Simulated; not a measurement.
# Be5H18O5: results and run times by method

Be5H18O5 has 28 atoms, and is taken here with a charge of +1 and with spin multiplicity 2. A run at the B3LYP-D4/def2-TZVP level (358 basis functions) needed 15 s, on 4 threads of an AMD EPYC 9R45 (Zen 5), building on an earlier run. Every run below took under a minute.

Neighbour distances include: Be–O 1.57 to 1.80 Å, Be–Be 2.18 Å, O–H 0.97 to 1.08 Å, Be–H 1.36 to 1.50 Å. No bond of normal length joins Be4H10O4, BeH4O, H2 and H2, which come within 1.19 Å. Single points, computed with an electronic-structure code. Settings: def2-TZVP (358 functions); unrestricted; no search from other starts. Hardware for each run: 4 threads of an AMD EPYC 9R45 (Zen 5).

| Method | Energy (hartree) | Wall time | Notes |
| --- | --- | --- | --- |
| PBE-D4 | −460.22941 | 6.0 s | started from an earlier run |
| B3LYP-D4 | −460.90511 | 15 s | started from an earlier run |
| PBE0-D4 | −460.24882 | 14 s |  |

No ratio to PBE-D4 is drawn for B3LYP-D4 or PBE0-D4, because of different settings or a start from an earlier run.

The B3LYP-D4 run was launched with `dft run in.yaml --threads 4 --pin off --events-out ev --progress --plain --max-ram 4787MiB`.

Each time is the wall time of a single run on a host shared with other jobs, which makes it rough. The program was a development build of December 2026, and later builds may differ in speed. The results hold for the settings shown, and need not be converged.
